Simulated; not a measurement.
# Timings for C2H9CuN2Si2: PBE, PBE0 and more

C2H9CuN2Si2 has 16 atoms, and is taken here with a charge of +1 and with spin multiplicity 2. A run at the PBE0-D4/def2-TZVP level (297 basis functions) took 31 s, on 4 threads of an Arm Neoverse V2. Every run below took under a minute.

Neighbour distances include: Cu–Si 3.03 Å, Cu–N 1.80 to 1.83 Å, Si–N 1.72 Å, C–N 1.16 Å. Single points, computed with an electronic-structure code. Settings: def2-TZVP (297 functions); unrestricted; no search from other starts. Each one ran with 4 threads of an Arm Neoverse V2.
- PBE-D4 (started from an earlier run): 9.0 s; energy −2409.75712 hartree
- r²SCAN-D4 (started from an earlier run): 20 s; energy −2410.36158 hartree
- PBE0-D4: 31 s; energy −2409.81184 hartree

No ratio to PBE-D4 is drawn for r²SCAN-D4 or PBE0-D4, because of different settings or a start from an earlier run.

The PBE0-D4 run was launched with `dft run in.yaml --threads 4 --pin off --events-out ev --progress --plain --max-ram 4787MiB`.

Times are wall-clock times, each measured once on a host shared with other jobs, which makes it rough. The times of the program are those of a development build of December 2026. Results belong to these settings; their convergence is not shown here.
